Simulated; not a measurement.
# CBeOS at 2 levels of theory: results, times and hardware

CBeOS (SMILES [C][O][Be][S]) has 4 atoms, and is taken here as neutral and with spin multiplicity 3, which need not be its ground state. A run at the r²SCAN-D4/def2-SVP level (55 basis functions) finished in 7.5 s, on 2 threads of an Arm Neoverse V1.

Neighbour distances: Be–S 1.93 Å, C–O 1.22 Å, Be–O 1.42 Å. Single points, computed with an electronic-structure code. Settings: unrestricted. Each run used 2 threads of an Arm Neoverse V1.

| Method | Basis | Energy (hartree) | Wall time | Notes |
| --- | --- | --- | --- | --- |
| r²SCAN-D4 | def2-SVP (55 functions) | −525.85292 | 7.5 s | no search from other starts |
| HF | STO-3G (24 functions) | −518.84968 | 0.75 s |  |

No ratio is drawn from the two times, since the runs differ in settings.

The r²SCAN-D4/def2-SVP run was launched with `dft run input.yaml --threads 2 --pin off --max-ram 4350MiB --events-out events.jsonl --progress --plain --runs-dir runs`.

Times are wall-clock times, each measured once on a shared host, where other jobs can slow it. The times of the program are those of a development build of December 2026. Unless noted, its times include a search for a lower state from other starts. The results hold for the settings shown, and need not be converged.
